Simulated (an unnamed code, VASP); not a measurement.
# What r²SCAN cost for BaAg2O2

The system is a crystal of composition BaAg2O2. A relaxation of cell and atoms at the r²SCAN+rVV10 level (10 atoms, 6×6×6 k mesh) took 1.8 min in the unnamed code, on 4 threads of an Arm Neoverse V1.

Starting cell: 10 atoms, space group I4_1/amd, edges of 6.733 Å, angles of 128.9°, 128.9° and 75.2°, 18.01 Å³ per atom. Relaxation of cell and atoms, run with the unnamed code. Settings: plane waves to 500 eV with PAW; a 6×6×6 k mesh; no spin polarisation. r²SCAN+rVV10 took 1.8 min on 4 threads of an Arm Neoverse V1. Result: relaxed volume 18.11 Å³/atom, gap 2.15 eV.

The cell is the same as at the start above. Single point with forces and stress, computed with VASP 6.6.1. Settings: plane waves to 600 eV with PAW (Ag, Ba_sv, O); a 6×6×6 k mesh; no spin polarisation; PBEsol. Result: gap 1.85 eV, pressure 0.8 GPa, largest force 0.179 eV/Å.

The r²SCAN+rVV10 run was launched with `dft run input.yaml --threads 4 --pin off --max-ram 4608MiB --backend cpu --events-out ev --progress --plain --runs-dir out`.

Each time is the wall time of a single run on a host shared with other jobs, which makes it rough. The unnamed code was a development build of December 2026, and later builds may differ in speed. Gaps are read on the k mesh, which can miss the band edges. Results belong to these settings; their convergence is not shown here.
